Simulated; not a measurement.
# How long does HSE06 take for Hf33O63?

The system is a supercell of composition Hf33O63 with a charge of −2 per cell. A run at the HSE06 level (96 atoms, 1×1×1 shifted k mesh) needed 93 s, on one NVIDIA GB300 GPU and 8 threads of an Arm Neoverse V2. Every run below took under five minutes.

Cell: 96 atoms, edges of 10.192, 10.353 and 10.541 Å, angles of 90°, 99.6° and 90°, 11.42 Å³ per atom. Single point with forces, populations and analysis of states, run with an electronic-structure code. Settings: plane waves to 420 eV with PAW; a 1×1×1 shifted k mesh; no spin polarisation; symmetry off. HSE06 took 93 s on one NVIDIA GB300 GPU and 8 threads of an Arm Neoverse V2. Result: gap 0.59 eV, largest force 0.740 eV/Å.

The forces show that the atoms are well away from equilibrium.

Starting cell: 96 atoms, edges of 10.192, 10.353 and 10.541 Å, angles of 90°, 99.6° and 90°, 11.42 Å³ per atom. Its atoms' positions may differ from those above. Relaxation of the atoms, computed with an electronic-structure code. Further output: populations. Settings: plane waves to 420 eV with PAW; a 1×1×1 shifted k mesh; no spin polarisation; symmetry off. PBEsol took 50 s on one NVIDIA GB300 GPU and 8 threads of an Arm Neoverse V2. Result: gap 0.27 eV.

The HSE06 run was launched with `dft run in.yaml --threads 8 --pin off --max-ram 118750MiB --runs-dir r --events-out ev --progress --plain --backend cuda --devices 0,`.

Times are wall-clock times, each measured once on a host shared with other jobs, which makes it rough. Other jobs may have used the GPU too. The times of the program are those of a development build of December 2026. Gaps lie between the cell's highest filled and lowest empty level on the k mesh. Results belong to these settings; their convergence is not shown here.
